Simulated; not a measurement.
# How long does full CI take for GaAlH?

GaAlH has 3 atoms, and is taken here as neutral and with spin multiplicity 4, which need not be its ground state. A run at the full CI/cc-pVDZ level (50 basis functions) finished in 26 s, on one NVIDIA H100 GPU and 2 threads of an AMD EPYC 7R13 (Zen 3). Every run below took under a minute.

Neighbour distances: Ga–Al 2.31 Å, Ga–H 1.56 Å. The geometry need not be a minimum. Single points, computed with an electronic-structure code.

| Method | Basis | Energy (hartree) | Correlation energy (hartree) | Wall time | Hardware | Notes |
| --- | --- | --- | --- | --- | --- | --- |
| PBE | cc-pVDZ (50 functions) | −2167.32777 | – | 1.1 s | 1 thread, AMD EPYC 7R13 (Zen 3) | unrestricted |
| r²SCAN | cc-pVDZ (50 functions) | −2167.71855 | – | 2.5 s | 1 thread, AMD EPYC 7R13 (Zen 3) | unrestricted |
| HF | cc-pVDZ (50 functions) | −2165.64763 | – | 1.0 s | 1 thread, AMD EPYC 7R13 (Zen 3) | unrestricted |
| B3LYP | cc-pVDZ (50 functions) | −2167.82120 | – | 1.6 s | 1 thread, AMD EPYC 7R13 (Zen 3) | unrestricted |
| PBE0 | cc-pVDZ (50 functions) | −2167.39024 | – | 1.7 s | 1 thread, AMD EPYC 7R13 (Zen 3) | unrestricted |
| ωB97M-V | cc-pVDZ (50 functions) | −2167.62338 | – | 7.0 s | 1 thread, AMD EPYC 7R13 (Zen 3) | unrestricted |
| B2PLYP | cc-pVDZ (50 functions) | −2167.21101 | – | 1.9 s | 1 thread, AMD EPYC 7R13 (Zen 3) | 19 frozen orbitals; unrestricted |
| MP2 | def2-SVP (55 functions) | −2165.58194 | −0.23148 | 1.0 s | 1 thread, Arm Neoverse V2 | 14 frozen orbitals; unrestricted; density fitting; also forces |
| RPA@PBE | cc-pVDZ (50 functions) | −2165.81818 | −0.20050 | 1.3 s | 1 thread, AMD EPYC 7R13 (Zen 3) | 19 frozen orbitals; unrestricted |
| MRCISD+Q(5,5) | 6-31G (44 functions) | −2165.39509 | – | 2.1 s | 1 thread, Arm Neoverse V2 | frozen core; restricted open-shell |
| CCSD(T) | cc-pVDZ (50 functions) | −2165.76003 | −0.11240 | 2.4 s | 1 thread, AMD EPYC 7R13 (Zen 3) | 19 frozen orbitals; unrestricted |
| CCSD(T) | cc-pVTZ (91 functions) | −2165.85511 | −0.13003 | 18 s | 1 thread, Arm Neoverse V1 | 19 frozen orbitals; unrestricted; also forces |
| CCSDT | 6-31G (44 functions) | −2165.39555 | −0.07117 | 5.5 s | 1 thread, Arm Neoverse V2 | 19 frozen orbitals; restricted open-shell |
| CCSDT(Q) | cc-pVDZ (50 functions) | −2165.76180 | −0.11417 | 6.5 s | 1 thread, AMD EPYC 7R13 (Zen 3) | 19 frozen orbitals; unrestricted |
| CCSDTQ | cc-pVDZ (50 functions) | −2165.76186 | −0.11422 | 12 s | 1 × NVIDIA H100 + 2 threads, AMD EPYC 7R13 (Zen 3) | 19 frozen orbitals; unrestricted |
| full CI | cc-pVDZ (50 functions) | −2165.76168 | – | 26 s | 1 × NVIDIA H100 + 2 threads, AMD EPYC 7R13 (Zen 3) | 19 frozen orbitals; restricted open-shell |

No ratio to PBE/cc-pVDZ is drawn for the higher levels, because of different hardware or settings or searches for a lower state. CCSDTQ/cc-pVDZ lies 1.83 millihartree below CCSD(T)/cc-pVDZ.

The full CI/cc-pVDZ run was launched with `dft run in.yaml --threads 2 --pin off --events-out ev --progress --plain --max-ram 24576MiB --backend cuda --devices 0, --max-vram 18GiB`.

Times are wall-clock times, each measured once on a host shared with other jobs, which makes it rough. Other jobs may have used the GPU too. The times of the program are those of a development build of December 2026. Unless noted, its times include a search for a lower state from other starts. The results hold for the settings shown, and need not be converged.
